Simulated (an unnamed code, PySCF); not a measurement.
What CCSD(T) cost for C4H3BrClF

C4H3BrClF (SMILES FC(Cl)=C1CC1Br) has 10 atoms, and is taken here as neutral and with spin multiplicity 1. A run at the CCSD(T)/def2-SVP level (135 basis functions) finished in 25 s in the unnamed code, on 4 threads of an Arm Neoverse V1.

Neighbour distances include: C–Br 1.93 Å, C–Cl 1.72 Å, C–F 1.34 Å, C–C 1.31 to 1.51 Å. NMR calculations with field gradients, computed with PySCF 2.14.0 (with in-house routines). Settings: density fitting. Each run used 1 thread of an Arm Neoverse V1.

Method  Basis                     Mean C shielding (ppm)  Mean H shielding (ppm)  HOMO–LUMO gap (eV)  Notes
OPBE    pcSseg-1 (165 functions)  109.5                   28.97                   4.37                also a triplet excitation
PBE0    def2-SVP (135 functions)  119.9                   29.45                   6.47

Another geometry was used too. Neighbour distances include: C–Br 1.92 Å, C–Cl 1.71 Å, C–F 1.32 Å, C–C 1.32 to 1.52 Å. Single points, run with the unnamed code. Each run used 4 threads of an Arm Neoverse V1.

Method   Basis                       Energy (hartree)  Correlation energy (hartree)  Wall time  Notes
MP2      def2-TZVPP (287 functions)  −3285.94224       −1.34863                      7.5 s      19 frozen orbitals
CCSD(T)  def2-SVP (135 functions)    −3284.97106       −1.14824                      25 s       19 frozen orbitals

No ratio is drawn from the two times, since the runs differ in settings.

Another geometry was used too. Neighbour distances include: C–Br 1.94 Å, C–Cl 1.72 Å, C–F 1.34 Å, C–C 1.31 to 1.51 Å. Single point, computed with the unnamed code. Settings: def2-SVP (135 functions); no search from other starts. r²SCAN-D4 took 2.0 s on 4 threads of an Arm Neoverse V1. Result: energy −3287.53710 hartree.

The CCSD(T)/def2-SVP run was launched with:
    dft run input.yaml --threads 4 --pin off --max-ram 7830MiB --events-out events.jsonl --progress --plain --runs-dir runs

Each time is the wall time of a single run on a host shared with other jobs, which makes it rough. The times of the unnamed code are those of a development build of December 2026. Unless noted, its times include a search for a lower state from other starts. Results belong to these settings; their convergence is not shown here.
